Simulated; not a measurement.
# What PBE and RPA@PBE cost for MoGe12

MoGe12 has 13 atoms, and is taken here as neutral and with spin multiplicity 1. A run at the RPA@PBE/def2-SVP level (415 basis functions) finished in 11 s, on one NVIDIA H100 GPU and 2 threads of an AMD EPYC 7R13 (Zen 3), building on an earlier run.

Neighbour distances: Mo–Ge 2.59 to 3.05 Å, Ge–Ge 2.55 to 2.98 Å. Single points, run with an electronic-structure code. Settings: no search from other starts.

| Method | Basis | Energy (hartree) | Correlation energy (hartree) | HOMO–LUMO gap (eV) | Dipole (D) | Wall time | Hardware | Notes |
| --- | --- | --- | --- | --- | --- | --- | --- | --- |
| LDA | def2-TZVP (616 functions) | −24954.93955 | – | 1.13 | – | 5.5 s | 1 × NVIDIA H100 + 2 threads, AMD EPYC 7R13 (Zen 3) | density fitting; core potential; started from an earlier run |
| PBE-D4 | def2-TZVP (616 functions) | −24989.11584 | – | 1.15 | 0.41 | 5.5 s | 1 × NVIDIA H100 + 2 threads, AMD EPYC 7R13 (Zen 3) | density fitting; core potential; started from an earlier run; also forces |
| r²SCAN-D4 | def2-TZVP (616 functions) | −24992.67513 | – | 1.26 | – | 4.8 s | 1 × NVIDIA H100 + 2 threads, AMD EPYC 7R13 (Zen 3) | density fitting; core potential; started from an earlier run |
| HF | STO-3G (243 functions) | −28557.09054 | – | 6.20 | – | 86 s | 2 threads, AMD EPYC 7R13 (Zen 3) |  |
| PBE0-D4 | def2-TZVP (616 functions) | −24989.62868 | – | 2.27 | – | 7.5 s | 1 × NVIDIA H100 + 2 threads, AMD EPYC 7R13 (Zen 3) | density fitting; core potential; started from an earlier run |
| MP2 | def2-SVP (415 functions) | −24972.35644 | −3.51798 | – | – | 11 s | 1 × NVIDIA H100 + 2 threads, AMD EPYC 7R13 (Zen 3) | 108 frozen orbitals; core potential; started from an earlier run |
| RPA@PBE | def2-SVP (415 functions) | −24972.97463 | −4.34689 | – | – | 11 s | 1 × NVIDIA H100 + 2 threads, AMD EPYC 7R13 (Zen 3) | 108 frozen orbitals; core potential; started from an earlier run |

No ratio to PBE-D4/def2-TZVP is drawn for the higher levels, since the runs differ in settings.

The RPA@PBE/def2-SVP run was launched with `dft run in.yaml --threads 2 --pin off --events-out ev --progress --plain --max-ram 22528MiB --backend cuda --devices 0, --max-vram 18GiB`.

Times are wall-clock times, each measured once on a shared host, where other jobs can slow it. Other jobs may have used the GPU too. The program was a development build of December 2026, and later builds may differ in speed. The results hold for the settings shown, and need not be converged.
